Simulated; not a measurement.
# The cost of calculations on B24O35

The system is a supercell of composition B24O35 with a charge of −1 per cell. A run at the HSE06 level (59 atoms, 1×1×1 shifted k mesh) finished in 92 s, on 8 threads of an Intel Xeon Platinum 8488C (Sapphire Rapids), building on an earlier run.

Cell: 59 atoms, edges of 11.257, 11.257 and 9.429 Å, angles of 131.3°, 131.3° and 84°, 9.29 Å³ per atom. Single points with forces, computed with an electronic-structure code. Settings: spin-polarised; total moment held.

| Method | Basis | k mesh | Gap (eV) | Largest force (eV/Å) | Net moment (μB) | Wall time | Hardware | Notes |
| --- | --- | --- | --- | --- | --- | --- | --- | --- |
| PBEsol | PAW (an earlier set), 420 eV | 2×2×2 shifted | 0.68 | 0.254 | 1.00 | 16 s | 1 × NVIDIA H100 + 2 threads, AMD EPYC 7R13 (Zen 3) | started from an earlier run; also populations, field gradients and analysis of states |
| r²SCAN | PAW (an earlier set), 500 eV | 1×1×1 shifted | 1.59 | 0.370 | 1.00 | 4.0 s | 1 × NVIDIA H100 + 2 threads, AMD EPYC 7R13 (Zen 3) |  |
| HSE06 | PAW (an earlier set), 420 eV | 1×1×1 shifted | 2.20 | 0.444 | 1.00 | 92 s | 8 threads, Intel Xeon Platinum 8488C (Sapphire Rapids) | started from an earlier run; also populations, field gradients and analysis of states |
| HSE06 | PAW (an earlier set), 420 eV | 1×1×1 shifted | 2.20 | 0.444 | 1.00 | 36 s | 1 × NVIDIA H100 + 2 threads, AMD EPYC 7R13 (Zen 3) | started from an earlier run; also populations, field gradients and analysis of states |

No ratio to PBEsol is drawn for r²SCAN, HSE06 (CPU) or HSE06 (GPU), since the runs differ in hardware or settings.

The HSE06 (CPU) run was launched with `dft run input.yaml --threads 8 --pin off --max-ram 19783MiB --backend cpu --events-out ev --progress --plain --runs-dir out`.

Each time is the wall time of a single run on a host shared with other jobs, which makes it rough. Other jobs may have used the GPU too. The program was a development build of December 2026, and later builds may differ in speed. With spin, its times can include a search for a lower state. Gaps lie between the cell's highest filled and lowest empty level on the k mesh. The 1×1×1 and 2×2×2 meshes are coarse, and a denser one would cost more. The results hold for the settings shown, and need not be converged.
